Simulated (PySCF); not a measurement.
# What KT3 and PBE0 cost for C7H10P

C7H10P (SMILES CCc1c[p-]c(C)c1) has 18 atoms, and is taken here with a charge of −1 and with spin multiplicity 1. An NMR calculation at the PBE0/pcSseg-1 level (193 basis functions) finished in 37 s in PySCF, on 1 thread of an Arm Neoverse V2.

Neighbour distances: C–P 1.74 to 1.76 Å, C–C 1.38 to 1.53 Å, C–H 1.08 to 1.10 Å. NMR calculations, run with PySCF 2.14.0 (with in-house routines). Settings: density fitting. Each run used 1 thread of an Arm Neoverse V2.

| Method | Basis | Mean C shielding (ppm) | Mean H shielding (ppm) | HOMO–LUMO gap (eV) | Wall time | Notes |
| --- | --- | --- | --- | --- | --- | --- |
| KT3 | def2-SVPD (244 functions) | 116.7 | 28.97 | 2.70 | 55 s |  |
| PBE0 | pcSseg-1 (193 functions) | 100.8 | 28.86 | 5.31 | 37 s | also field gradients and fields on a grid |

No ratio is drawn from the two times, since the runs differ in settings.

Each time is the wall time of a single run on a host shared with other jobs, which makes it rough. The results hold for the settings shown, and need not be converged.
